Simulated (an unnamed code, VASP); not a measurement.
# How long does r²SCAN take for Ba2TiS4?

The system is a periodic cell of composition Ba2TiS4. A run at the r²SCAN level (28 atoms, 3×4×3 k mesh) took 5.1 min in the unnamed code, on 1 thread of an Arm Neoverse V2.

Cell: 28 atoms, space group Pnma, edges of 9.136, 6.898 and 12.513 Å, angles of 90°, 28.16 Å³ per atom. Single points with forces, stress, populations and field gradients, computed with the unnamed code. Settings: a 3×4×3 k mesh; no spin polarisation. Hardware for each run: 1 thread of an Arm Neoverse V2.
- PBE (plane waves to 420 eV with PAW): 2.3 min; gap 2.14 eV, pressure 0.0 GPa, largest force 0.144 eV/Å
- r²SCAN (plane waves to 500 eV with PAW): 5.1 min; gap 2.45 eV, pressure −0.4 GPa, largest force 0.033 eV/Å

No ratio is drawn from the two times, since the runs differ in settings.

Another cell: 28 atoms, space group Pnma, edges of 9.056, 6.854 and 12.304 Å, angles of 90°, 27.27 Å³ per atom. Single point with forces, stress and field gradients, computed with VASP 6.6.1. Settings: plane waves to 440 eV with PAW (Ba_sv, S, Ti_sv); a 3×4×3 k mesh; no spin polarisation; r²SCAN. Result: gap 2.39 eV, pressure 1.1 GPa, largest force 0.174 eV/Å.

The time of r²SCAN includes a first step with PBE, which took 2.5 min. A busy host probably lengthened the run of r²SCAN.

The r²SCAN (unnamed code) run was launched with `dft run input.yaml --threads 1 --pin off --max-ram 3072MiB --backend cpu --events-out ev --progress --plain --runs-dir out`.

Times are wall-clock times, each measured once on a host shared with other jobs, which makes it rough. The unnamed code was a development build of December 2026, and later builds may differ in speed. Gaps are read on the k mesh, which can miss the band edges. The results hold for the settings shown, and need not be converged.
